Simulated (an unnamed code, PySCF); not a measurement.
# Timings for Au2: PBE, CCSD(T) and more

Au2 has 2 atoms, and is taken here with a charge of +1 and with spin multiplicity 2. A run at the CCSD(T)/def2-QZVPP level (176 basis functions) took 10 s in the unnamed code, on one NVIDIA H100 GPU and 2 threads of an AMD EPYC 7R13 (Zen 3).

Neighbour distances: Au–Au 2.52 Å. Single points, computed with the unnamed code. Settings: unrestricted; core potential.

| Method | Basis | Energy (hartree) | Correlation energy (hartree) | Wall time | Hardware | Notes |
| --- | --- | --- | --- | --- | --- | --- |
| PBE-D4 | def2-TZVPP (112 functions) | −271.23021 | – | 13 s | 2 threads, AMD EPYC 7R13 (Zen 3) |  |
| r²SCAN-D4 | def2-TZVPP (112 functions) | −271.25899 | – | 23 s | 2 threads, AMD EPYC 7R13 (Zen 3) |  |
| B3LYP-D4 | def2-TZVPP (112 functions) | −271.25099 | – | 3.5 s | 2 threads, AMD EPYC 7R13 (Zen 3) |  |
| PBE0-D4 | def2-TZVPP (112 functions) | −271.14251 | – | 3.0 s | 2 threads, AMD EPYC 7R13 (Zen 3) |  |
| ωB97M-V | def2-TZVPP (112 functions) | −270.98062 | – | 23 s | 2 threads, AMD EPYC 7R13 (Zen 3) |  |
| B2PLYP | def2-TZVPP (112 functions) | −270.86996 | – | 4.8 s | 2 threads, AMD EPYC 7R13 (Zen 3) | no frozen orbitals |
| CCSD(T) | def2-TZVPP (112 functions) | −270.45099 | −1.11394 | 6.5 s | 1 × NVIDIA H100 + 2 threads, AMD EPYC 7R13 (Zen 3) | no frozen orbitals |
| CCSD(T) | def2-QZVPP (176 functions) | −270.61105 | −1.26995 | 10 s | 1 × NVIDIA H100 + 2 threads, AMD EPYC 7R13 (Zen 3) | no frozen orbitals |

No ratio to PBE-D4/def2-TZVPP is drawn for the higher levels, because of different hardware or settings or searches for a lower state.

Another geometry was used too. Neighbour distances: Au–Au 2.62 Å. Single points with forces, run with PySCF 2.14.0. Settings: Au def2-SVP with ECP60 (64 functions); unrestricted; density fitting; started from an earlier run. Each run used 2 threads of an Arm Neoverse V1.

| Method | Energy (hartree) |
| --- | --- |
| BP86 | −271.41611 |
| HF | −269.33010 |
| B3LYP | −271.23746 |

No ratio to BP86 is drawn for B3LYP, because of a start from an earlier run.

The CCSD(T)/def2-QZVPP run was launched with `dft run in.yaml --threads 2 --pin off --events-out ev --progress --plain --max-ram 32768MiB --backend cuda --devices 0, --max-vram 18GiB`.

Times are wall-clock times, each measured once on a shared host, where other jobs can slow it. Other jobs may have used the GPU too. The times of the unnamed code are those of a development build of December 2026. Unless noted, its times include a search for a lower state from other starts. Results belong to these settings; their convergence is not shown here.
